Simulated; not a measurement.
Timings for C2H8N2OW: r²SCAN and PBE0

C2H8N2OW (SMILES C[N]=[W]([CH3])([NH2])=[O]) has 14 atoms, and is taken here as neutral and with spin multiplicity 3, which need not be its ground state. A run at the PBE0/def2-SVPD level (202 basis functions) finished in 26 s, on 2 threads of an Intel Xeon 6975P-C (Granite Rapids). Every run below took under a minute.

Neighbour distances include: W–O 1.72 Å, W–N 1.75 to 1.95 Å, W–C 2.12 Å, C–N 1.42 Å. Single point, run with an electronic-structure code. Settings: def2-SVPD (202 functions); unrestricted; core potential. PBE0 took 26 s on 2 threads of an Intel Xeon 6975P-C (Granite Rapids). Result: energy −332.31012 hartree.

Another geometry was used too. Neighbour distances include: W–O 1.70 Å, W–N 1.86 to 2.04 Å, W–C 2.22 Å, C–N 1.40 Å. Single point, computed with an electronic-structure code. Settings: def2-SVP (142 functions); unrestricted; no search from other starts; core potential. r²SCAN-D4 took 5.1 s on 2 threads of an Intel Xeon 6975P-C (Granite Rapids). Result: energy −332.55228 hartree.

The PBE0/def2-SVPD run was launched with:
    dft run input.yaml --threads 2 --pin off --max-ram 6090MiB --events-out events.jsonl --progress --plain --runs-dir runs

Each time is the wall time of a single run on a shared host, where other jobs can slow it. The program was a development build of December 2026, and later builds may differ in speed. Unless noted, its times include a search for a lower state from other starts. Results belong to these settings; their convergence is not shown here.
